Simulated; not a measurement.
# Timings for Na2S: PBEsol and r²SCAN

The system is a crystal of composition Na2S. A relaxation of cell and atoms at the r²SCAN+rVV10 level (6 atoms, 6×6×6 k mesh) needed 75 s, on 2 threads of an Arm Neoverse V1. Every run below took under five minutes.

Starting cell: 6 atoms, space group R-3m, edges of 8.828 Å, angles of 29.4°, 24.52 Å³ per atom. Relaxation of cell and atoms, run with an electronic-structure code. Settings: plane waves to 500 eV with PAW; a 6×6×6 k mesh; no spin polarisation. r²SCAN+rVV10 took 75 s on 2 threads of an Arm Neoverse V1. Result: relaxed volume 23.88 Å³/atom, gap 2.46 eV.

Starting cell: 6 atoms, edges of 8.799, 8.780 and 8.711 Å, angles of 29.6°, 29.1° and 29.7°, 24.03 Å³ per atom. Relaxation of cell and atoms, computed with an electronic-structure code. Settings: plane waves to 420 eV with PAW; a 4×4×4 k mesh; no spin polarisation. PBEsol took 66 s on 2 threads of an Arm Neoverse V1. Result: relaxed volume 22.90 Å³/atom, gap 2.43 eV.

The r²SCAN+rVV10 run was launched with `dft run input.yaml --threads 2 --pin off --max-ram 2211MiB --backend cpu --events-out ev --progress --plain --runs-dir out`.

Times are wall-clock times, each measured once on a shared host, where other jobs can slow it. The program was a development build of December 2026, and later builds may differ in speed. Gaps are read on the k mesh, which can miss the band edges. The results hold for the settings shown, and need not be converged.
